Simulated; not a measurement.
# What PBE and r²SCAN cost for TiGa2

The system is a crystal of composition TiGa2. A run at the r²SCAN level (6 atoms, 8×8×8 k mesh) needed 85 s, on 1 thread of an AMD EPYC 7R43 (Zen 3).

Cell: 6 atoms, space group Cmcm, edges of 7.012, 7.012 and 3.725 Å, angles of 90°, 90° and 147.9°, 16.24 Å³ per atom. Single points with forces and stress, run with an electronic-structure code. Settings: an 8×8×8 k mesh; no spin polarisation. Hardware for each run: 1 thread of an AMD EPYC 7R43 (Zen 3).
- PBE (plane waves to 420 eV with PAW; also bands on a path, DOS, Bader charges, populations and fields on a grid): 3.4 min; no gap, pressure 0.0 GPa, largest force 0.003 eV/Å
- r²SCAN (plane waves to 500 eV with PAW): 85 s; no gap, pressure −2.9 GPa, largest force 0.110 eV/Å

No cost ratio is given, since the runs differ in settings.

The r²SCAN run was launched with `dft run input.yaml --threads 1 --pin off --max-ram 2560MiB --backend cpu --events-out ev --progress --plain --runs-dir out`.

Times are wall-clock times, each measured once on a shared host, where other jobs can slow it. The program was a development build of December 2026, and later builds may differ in speed. Results belong to these settings; their convergence is not shown here.
